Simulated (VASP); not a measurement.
# What PBE and r²SCAN cost for TiF2

The system is a crystal of composition TiF2. A run at the r²SCAN+U level (6 atoms, 4×4×6 shifted k mesh) took 2.8 min in VASP, with 1 MPI rank on an Intel Xeon 6975P-C (Granite Rapids). Every run below took under five minutes.

Cell: 6 atoms, space group P4_2/mnm, edges of 5.016, 5.016 and 3.297 Å, angles of 90°, 13.83 Å³ per atom. Single point with forces, stress and populations, computed with VASP 6.6.1. Settings: plane waves to 600 eV with PAW (F, Ti_sv); a 4×4×6 k mesh; spin-polarised. PBE+U (U = 2.07 eV on Ti) took 3.9 min with 1 MPI rank on an Intel Xeon Platinum 8375C (Ice Lake). Result: gap 0.56 eV, pressure 1.4 GPa, largest force 0.208 eV/Å, net moment 4.00 μB.

Another cell: 6 atoms, space group P4_2/mnm, edges of 4.993, 4.993 and 3.282 Å, angles of 90°, 13.64 Å³ per atom. Single point with forces, stress, populations and fields on a grid, run with VASP 6.6.1. Settings: plane waves to 660 eV with PAW (F, Ti_sv); a 4×4×6 shifted k mesh; spin-polarised. r²SCAN+U (U = 5.73 eV on Ti) took 2.8 min with 1 MPI rank on an Intel Xeon 6975P-C (Granite Rapids). Result: gap 3.30 eV, pressure 4.2 GPa, largest force 0.199 eV/Å.

The time of r²SCAN+U includes a first step with PBE, which took 51 s.

Each step of the r²SCAN+U run was launched with `mpirun -np 1 vasp_std > vasp.out`.

Times are wall-clock times, each measured once on a shared host, where other jobs can slow it. Gaps are read on the k mesh, which can miss the band edges. Results belong to these settings; their convergence is not shown here.
